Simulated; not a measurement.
# C4H4BF3: results and run times by method

C4H4BF3 (SMILES BCC#CC(F)(F)F) has 12 atoms, and is taken here as neutral and with spin multiplicity 1. A run at the CCSD(T)/def2-SVP level (132 basis functions) took 94 s, on 2 threads of an AMD EPYC (Zen 3). Every run below took under five minutes.

Neighbour distances include: C–F 1.34 Å, C–C 1.21 to 1.46 Å, B–C 1.57 Å, C–H 1.11 Å. Single points, computed with an electronic-structure code. Each run used 2 threads of an AMD EPYC (Zen 3).
- MP2 (def2-TZVPP, 304 functions; 8 frozen orbitals): 28 s; energy −478.38404 hartree, correlation energy −1.46019 hartree
- CCSD(T) (def2-SVP, 132 functions; 8 frozen orbitals): 94 s; energy −477.57069 hartree, correlation energy −1.21868 hartree

No cost ratio is given, since the runs differ in settings.

Another geometry was used too. Neighbour distances include: C–F 1.35 Å, C–C 1.20 to 1.45 Å, B–C 1.58 Å, C–H 1.10 Å. Single point, computed with an electronic-structure code. Settings: def2-SVP (132 functions); no search from other starts. r²SCAN-D4 took 5.4 s on 2 threads of an AMD EPYC (Zen 3). Result: energy −478.52110 hartree, HOMO–LUMO gap 4.66 eV.

The CCSD(T)/def2-SVP run was launched with `dft run input.yaml --threads 2 --pin off --max-ram 5220MiB --events-out events.jsonl --progress --plain --runs-dir runs`.

Each time is the wall time of a single run on a shared host, where other jobs can slow it. The times of the program are those of a development build of December 2026. Unless noted, its times include a search for a lower state from other starts. Results belong to these settings; their convergence is not shown here.
